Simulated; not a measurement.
# How long does CCSD(T) take for C4H7N3O?

C4H7N3O (SMILES COn1cc(N)cn1) has 15 atoms, and is taken here as neutral and with spin multiplicity 1. A run at the CCSD(T)/def2-SVP level (147 basis functions) took 84 s, on 2 threads of an Arm Neoverse V2.

Neighbour distances include: N–O 1.36 Å, C–O 1.43 Å, N–N 1.31 Å, C–N 1.34 to 1.39 Å. Single points, run with an electronic-structure code. Each one ran with 2 threads of an Arm Neoverse V2.
- MP2 (def2-TZVPP, 346 functions; 8 frozen orbitals): 22 s; energy −395.29602 hartree, correlation energy −1.50394 hartree
- CCSD(T) (def2-SVP, 147 functions; 8 frozen orbitals): 84 s; energy −394.64845 hartree, correlation energy −1.30894 hartree

No ratio is drawn from the two times, since the runs differ in settings.

Another geometry was used too. Neighbour distances include: N–O 1.37 Å, C–O 1.42 Å, N–N 1.31 Å, C–N 1.33 to 1.39 Å. Single point, computed with an electronic-structure code. Settings: def2-SVP (147 functions); no search from other starts. r²SCAN-D4 took 3.6 s on 2 threads of an Arm Neoverse V2. Result: energy −395.51169 hartree, HOMO–LUMO gap 4.69 eV.

The CCSD(T)/def2-SVP run was launched with `dft run input.yaml --threads 2 --pin off --max-ram 5220MiB --events-out events.jsonl --progress --plain --runs-dir runs`.

Each time is the wall time of a single run on a host shared with other jobs, which makes it rough. The program was a development build of December 2026, and later builds may differ in speed. Unless noted, its times include a search for a lower state from other starts. Results belong to these settings; their convergence is not shown here.
